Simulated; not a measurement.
# What PBE and HSE06 cost for Mg2TeO

The system is a crystal of composition Mg2TeO. A run at the HSE06 level (4 atoms, 6×6×2 k mesh) needed 39 s, on 4 threads of an Arm Neoverse N1.

Cell: 4 atoms, space group P3m1, edges of 3.902, 3.902 and 6.521 Å, angles of 90°, 90° and 120°, 21.50 Å³ per atom. Single points with forces and stress, run with an electronic-structure code. Settings: no spin polarisation.
- PBE (plane waves to 420 eV with PAW; 12×12×4 mesh; also bands on a path): 3.1 s on 2 threads of an AMD EPYC 9R45 (Zen 5); no gap, pressure 1.3 GPa, largest force 0.190 eV/Å
- r²SCAN (plane waves to 500 eV with PAW; 6×6×4 mesh): 6.8 s on 4 threads of an Arm Neoverse N1; no gap, pressure 0.0 GPa, largest force 0.048 eV/Å
- HSE06 (plane waves to 420 eV with PAW; 6×6×2 mesh): 39 s on 4 threads of an Arm Neoverse N1; no gap, pressure −0.2 GPa, largest force 0.064 eV/Å

No ratio to PBE is drawn for r²SCAN or HSE06, since the runs differ in hardware and settings.

The HSE06 run was launched with `dft run input.yaml --threads 4 --pin off --max-ram 3686MiB --backend cpu --events-out ev --progress --plain --runs-dir out`.

Times are wall-clock times, each measured once on a shared host, where other jobs can slow it. The program was a development build of December 2026, and later builds may differ in speed. The 6×6×2 mesh is coarse, and a denser one would cost more. The results hold for the settings shown, and need not be converged.
